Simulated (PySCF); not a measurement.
The cost of calculations on CeN2H6F4

CeN2H6F4 has 13 atoms, and is taken here as neutral and with spin multiplicity 1. A run at the B3LYP level (144 basis functions) needed 6.1 s in PySCF, on 4 threads of an Arm Neoverse V2, building on an earlier run.

Neighbour distances: Ce–F 2.08 to 2.09 Å, Ce–N 2.61 Å, N–H 1.02 Å. Single points with forces, run with PySCF 2.14.0. Settings: Ce lcecp-2-SVP with ECP46, N def2-SVP, H def2-SVP, F def2-SVP (144 functions); density fitting; started from an earlier run. Each run used 4 threads of an Arm Neoverse V2.

Method     Energy (hartree)  HOMO–LUMO gap (eV)  Dipole (D)  Wall time
revPBE     −550.89936        6.68                0.11        6.4 s
M06-L      −550.96856        7.83                0.10        9.0 s
B3LYP      −551.04011        8.67                0.11        6.1 s
CAM-B3LYP  −550.84432        11.38               0.11        8.0 s

No ratio to revPBE is drawn for M06-L, B3LYP or CAM-B3LYP, because of a start from an earlier run.

The B3LYP run was launched with:
    OMP_NUM_THREADS=4 python run.py

Times are wall-clock times, each measured once on a shared host, where other jobs can slow it. The results hold for the settings shown, and need not be converged.
